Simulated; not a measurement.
# The cost of calculations on C2H6KSi

C2H6KSi (SMILES [CH2]C[SiH2][K]) has 10 atoms, and is taken here as neutral and with spin multiplicity 2. A run at the r²SCAN-D4/def2-SVP level (100 basis functions) needed 5.4 s, on 2 threads of an Arm Neoverse V1. Every run below took under ten seconds.

Neighbour distances include: K–Si 3.09 Å, Si–C 1.99 Å, C–C 1.44 Å, Si–H 1.48 Å. Single points, computed with an electronic-structure code. Settings: unrestricted. Hardware for each run: 2 threads of an Arm Neoverse V1.
- r²SCAN-D4 (def2-SVP, 100 functions; no search from other starts): 5.4 s; energy −968.82239 hartree
- HF (STO-3G, 38 functions): 0.36 s; energy −956.92231 hartree

No ratio is drawn from the two times, since the runs differ in settings.

The r²SCAN-D4/def2-SVP run was launched with `dft run input.yaml --threads 2 --pin off --max-ram 4350MiB --events-out events.jsonl --progress --plain --runs-dir runs`.

Each time is the wall time of a single run on a shared host, where other jobs can slow it. The times of the program are those of a development build of December 2026. Unless noted, its times include a search for a lower state from other starts. Results belong to these settings; their convergence is not shown here.
